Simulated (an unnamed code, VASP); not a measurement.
# What PBE and G₀W₀@PBE cost for SnO

The system is a crystal of composition SnO. A run at the G₀W₀@PBE level (4 atoms, 6×6×4 k mesh) finished in 50 min in VASP, with 1 MPI rank on an Intel Xeon.

Cell: 4 atoms, space group P6_3/mmc, edges of 4.125, 4.125 and 5.185 Å, angles of 90°, 90° and 120°, 19.11 Å³ per atom. Single points, run with VASP 6.6.1. Settings: no spin polarisation.

| Method | Basis | k mesh | Gap (eV) | Pressure (GPa) | Wall time | Hardware | Notes |
| --- | --- | --- | --- | --- | --- | --- | --- |
| PBE | PAW (O, Sn_d), 520 eV | 12×12×6 | 0.41 | 2.6 | 90 s | 1 MPI rank, AMD EPYC 9R45 (Zen 5) | also forces and stress |
| r²SCAN | PAW (O, Sn_d), 520 eV | 12×12×6 | 0.57 | 0.3 | 6.1 min | 1 MPI rank, AMD EPYC 9R45 (Zen 5) | also forces and stress |
| HSE06 | PAW (O, Sn_d), 520 eV | 6×6×2 | 0.79 | 0.3 | 28 min | 1 MPI rank, Intel Xeon 6975P-C (Granite Rapids) | also forces, stress and fields on a grid |
| G₀W₀@PBE | PAW (O_GW, Sn_d_GW), 500 eV | 6×6×4 | 0.19 | – | 50 min | 1 MPI rank, Intel Xeon | 144 bands; screening to 80 eV; PRECFOCK = Fast |

On like hardware and at like settings, r²SCAN took about 4.1 times as long as PBE. No ratio to PBE is drawn for HSE06 or G₀W₀@PBE, since the runs differ in hardware and settings. From PBE to r²SCAN the gap goes from 0.41 to 0.57 eV. The 0.19 eV of G₀W₀@PBE is a quasiparticle gap; its starting point has 0.41 eV. The times of r²SCAN and HSE06 include a first step with PBE, which took 74 s and 12 s. Of the 50 min for G₀W₀@PBE, the GW step itself took 46 min.

Starting cell: 4 atoms, space group P6_3/mmc, edges of 3.369, 3.369 and 6.448 Å, angles of 90°, 90° and 120°, 15.85 Å³ per atom. Relaxation of cell and atoms, computed with the unnamed code. Further output: fields on a grid. Settings: plane waves to 500 eV with PAW; a 12×12×4 k mesh; no spin polarisation; r²SCAN+rVV10. Result: relaxed volume 16.00 Å³/atom, no gap.

Each step of the G₀W₀@PBE run was launched with `mpirun -np 1 vasp_std > vasp.out`.

Times are wall-clock times, each measured once on a shared host, where other jobs can slow it. The unnamed code was a development build of December 2026. Gaps are read on the k mesh, which can miss the band edges. The results hold for the settings shown, and need not be converged.
